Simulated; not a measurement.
# Timings for CH4BOSi: PBE, CCSD(T) and more

CH4BOSi has 8 atoms, and is taken here with a charge of −1 and with spin multiplicity 1. A run at the CCSD(T)/def2-TZVPPD level (230 basis functions) needed 1.9 min, on 2 threads of an Arm Neoverse V1. Every run below took under five minutes.

Neighbour distances include: B–Si 2.15 Å, C–O 1.16 Å, B–C 1.47 Å, Si–H 1.54 Å. Single points, run with an electronic-structure code. Settings: def2-TZVPPD (230 functions). Hardware for each run: 2 threads of an Arm Neoverse V1.
- PBE-D4: 3.7 s; energy −429.83672 hartree
- r²SCAN-D4: 6.0 s; energy −430.04439 hartree
- B3LYP-D4: 4.1 s; energy −430.18753 hartree
- PBE0-D4: 3.7 s; energy −429.86131 hartree, HOMO–LUMO gap 3.77 eV
- ωB97M-V: 14 s; energy −430.06379 hartree
- CCSD(T) (8 frozen orbitals): 1.9 min; energy −429.40804 hartree, correlation energy −0.71030 hartree

On like hardware and at like settings, r²SCAN-D4 took about 1.6 times as long as PBE-D4, ωB97M-V about 3.6 times and CCSD(T) about 31 times.

The CCSD(T) run was launched with `dft run in.yaml --threads 2 --pin off --events-out ev --progress --plain --max-ram 4352MiB`.

Times are wall-clock times, each measured once on a host shared with other jobs, which makes it rough. The times of the program are those of a development build of December 2026. Unless noted, its times include a search for a lower state from other starts. Results belong to these settings; their convergence is not shown here.
